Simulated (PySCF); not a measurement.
# C2H7NSi2: results and run times by method

C2H7NSi2 (SMILES N#CC([SiH3])[SiH3]) has 12 atoms, and is taken here as neutral and with spin multiplicity 1. An NMR calculation at the PBE0/pcSseg-1 level (134 basis functions) took 24 s in PySCF, on 1 thread of an Arm Neoverse N1. Every run below took under a minute.

Neighbour distances include: Si–C 1.92 Å, C–N 1.15 Å, C–C 1.42 Å, Si–H 1.46 Å. NMR calculations, run with PySCF 2.14.0 (with in-house routines). Settings: density fitting.

| Method | Basis | Mean C shielding (ppm) | Mean H shielding (ppm) | HOMO–LUMO gap (eV) | Wall time | Hardware | Notes |
| --- | --- | --- | --- | --- | --- | --- | --- |
| LDA | pcSseg-1 (134 functions) | 126.1 | 27.30 | 6.28 | 11 s | 1 thread, Arm Neoverse V2 | also field gradients |
| PBE0 | pcSseg-1 (134 functions) | 130.8 | 27.98 | 8.44 | 24 s | 1 thread, Arm Neoverse N1 | also field gradients |
| X3LYP | 6-31G (67 functions) | 145.7 | 29.71 | 8.32 | 4.2 s | 1 thread, Arm Neoverse V2 |  |

No ratio to LDA/pcSseg-1 is drawn for PBE0/pcSseg-1 or X3LYP/6-31G, since the runs differ in hardware or settings.

Times are wall-clock times, each measured once on a host shared with other jobs, which makes it rough. Results belong to these settings; their convergence is not shown here.
